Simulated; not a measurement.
# What PBE and r²SCAN cost for HfP

The system is a crystal of composition HfP. A relaxation of cell and atoms at the r²SCAN level (8 atoms, 12×12×4 k mesh) finished in 5.0 min, on 1 thread of an Arm Neoverse V1. Every run below took under ten minutes.

Starting cell: 8 atoms, space group P6_3/mmc, edges of 3.658, 3.658 and 12.342 Å, angles of 90°, 90° and 120°, 17.88 Å³ per atom. Relaxations of cell and atoms, computed with an electronic-structure code. Settings: a 12×12×4 k mesh; no spin polarisation. Each one ran with 1 thread of an Arm Neoverse V1.
- PBE (plane waves to 420 eV with PAW): 2.9 min; relaxed volume 18.10 Å³/atom, no gap
- r²SCAN (plane waves to 500 eV with PAW): 5.0 min; relaxed volume 17.95 Å³/atom, no gap

No ratio is drawn from the two times, since the runs differ in settings.

The r²SCAN run was launched with `dft run input.yaml --threads 1 --pin off --max-ram 2560MiB --backend cpu --events-out ev --progress --plain --runs-dir out`.

Each time is the wall time of a single run on a shared host, where other jobs can slow it. The program was a development build of December 2026, and later builds may differ in speed. Results belong to these settings; their convergence is not shown here.
